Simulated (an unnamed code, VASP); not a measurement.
# What HSE06 cost for GeP47

The system is a slab of composition GeP47. A run at the HSE06 level (48 atoms, 1×1×1 k mesh) finished in 11 min in the unnamed code, on 7 threads of an Arm Neoverse V2.

Cell: 48 atoms, edges of 13.141, 13.298 and 18.000 Å, angles of 90°. Single point with forces, populations and analysis of states, computed with the unnamed code. Settings: plane waves to 420 eV with PAW; a 1×1×1 k mesh; spin-polarised. HSE06 took 11 min on 7 threads of an Arm Neoverse V2. Result: largest force 0.319 eV/Å.

At one k point in this cell, the results of HSE06 may be off.

The cell is the same as above. Single point with forces, stress and populations, run with VASP 6.6.1. Settings: plane waves to 410 eV with PAW (Ge_d, P); a 1×1×1 k mesh; spin-polarised; PBEsol. Result: largest force 0.035 eV/Å.

Each time is the wall time of a single run on a shared host, where other jobs can slow it. The unnamed code was a development build of December 2026, and later builds may differ in speed. With spin, its times can include a search for a lower state. The results hold for the settings shown, and need not be converged.
